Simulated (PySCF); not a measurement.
Timings for TmH5O: BLYP and TPSSh

TmH5O has 7 atoms, and is taken here with a charge of −1 and with spin multiplicity 1. A run at the TPSSh level (70 basis functions) finished in 5.7 s in PySCF, on 2 threads of an Arm Neoverse V1, building on an earlier run. Every run below took under ten seconds.

Neighbour distances: Tm–O 2.54 Å, Tm–H 2.26 to 2.47 Å, O–H 0.99 Å. Single points with forces, run with PySCF 2.14.0. Settings: Tm lcecp-0-SVP with ECP59, H def2-SVP, O def2-SVP (70 functions); density fitting; 13 f electrons in the core, outside the multiplicity; started from an earlier run. Each run used 2 threads of an Arm Neoverse V1.

Method  Energy (hartree)  HOMO–LUMO gap (eV)  Wall time
BLYP    −110.56057        3.25                4.2 s
TPSSh   −110.61783        4.33                5.7 s

No ratio is drawn from the two times, because of a start from an earlier run.

The TPSSh run was launched with:
    OMP_NUM_THREADS=2 python run.py

Each time is the wall time of a single run on a shared host, where other jobs can slow it. The results hold for the settings shown, and need not be converged.
